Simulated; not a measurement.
# C10H8Cl4MnN2 at 8 levels of theory: results, times and hardware

C10H8Cl4MnN2 has 25 atoms, and is taken here with a charge of −1 and with spin multiplicity 3, which need not be its ground state. A run at the RPA@PBE/def2-SVP level (311 basis functions) took 11 s, on one NVIDIA H100 GPU and 2 threads of an AMD EPYC 7R13 (Zen 3), building on an earlier run.

Neighbour distances include: Mn–Cl 2.26 to 2.30 Å, Mn–N 2.01 Å, C–N 1.35 to 1.38 Å, C–C 1.39 to 1.44 Å. Single points, run with an electronic-structure code. Settings: unrestricted; no search from other starts. Each run used one NVIDIA H100 GPU and 2 threads of an AMD EPYC 7R13 (Zen 3).

| Method | Basis | Energy (hartree) | Correlation energy (hartree) | Wall time | Notes |
| --- | --- | --- | --- | --- | --- |
| PBE-D4 | def2-SVP (311 functions) | −3484.86288 | – | 11 s | started from an earlier run |
| r²SCAN-D4 | def2-TZVP (613 functions) | −3487.33917 | – | 13 s | density fitting; started from an earlier run; also forces |
| HF | 6-31G (203 functions) | −3479.81069 | – | 11 s |  |
| B3LYP-D4 | 6-31G (203 functions) | −3487.26694 | – | 13 s |  |
| PBE0-D4 | def2-SVP (311 functions) | −3485.01524 | – | 17 s | started from an earlier run |
| PBE-QIDH | def2-TZVP (613 functions) | −3485.68803 | – | 82 s | 37 frozen orbitals; density fitting; started from an earlier run; also forces |
| MP2 | def2-SVP (311 functions) | −3481.48543 | −2.36393 | 11 s | 37 frozen orbitals; started from an earlier run |
| RPA@PBE | def2-SVP (311 functions) | −3482.82187 | −4.03608 | 11 s | 37 frozen orbitals; started from an earlier run |

No ratio to PBE-D4/def2-SVP is drawn for the higher levels, because of different settings or a start from an earlier run. ⟨S²⟩ of the unrestricted determinant reaches 3.97, against 2.00 for a pure spin state.

The RPA@PBE/def2-SVP run was launched with `dft run in.yaml --threads 2 --pin off --events-out ev --progress --plain --max-ram 32768MiB --backend cuda --devices 0, --max-vram 18GiB`.

Each time is the wall time of a single run on a shared host, where other jobs can slow it. Other jobs may have used the GPU too. The program was a development build of December 2026, and later builds may differ in speed. The results hold for the settings shown, and need not be converged.
